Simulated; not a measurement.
# How long does r²SCAN take for CH4Al2B?

CH4Al2B (SMILES [AlH2][B]=[C][AlH2]) has 8 atoms, and is taken here as neutral and with spin multiplicity 2. A run at the r²SCAN-D4/def2-SVP level (84 basis functions) needed 4.8 s, on 2 threads of an Intel Xeon Platinum 8259CL (Cascade Lake). Every run below took under ten seconds.

Neighbour distances: Al–C 1.92 Å, Al–B 2.02 Å, B–C 1.35 Å, Al–H 1.56 to 1.57 Å. Single points, run with an electronic-structure code. Settings: unrestricted. Each run used 2 threads of an Intel Xeon Platinum 8259CL (Cascade Lake).

| Method | Basis | Energy (hartree) | Wall time | Notes |
| --- | --- | --- | --- | --- |
| r²SCAN-D4 | def2-SVP (84 functions) | −549.76365 | 4.8 s | no search from other starts |
| HF | STO-3G (32 functions) | −541.98586 | 0.91 s |  |

No ratio is drawn from the two times, since the runs differ in settings. ⟨S²⟩ of the unrestricted determinant reaches 1.04, against 0.75 for a pure spin state.

The r²SCAN-D4/def2-SVP run was launched with `dft run input.yaml --threads 2 --pin off --max-ram 4350MiB --events-out events.jsonl --progress --plain --runs-dir runs`.

Times are wall-clock times, each measured once on a host shared with other jobs, which makes it rough. The program was a development build of December 2026, and later builds may differ in speed. Unless noted, its times include a search for a lower state from other starts. Results belong to these settings; their convergence is not shown here.
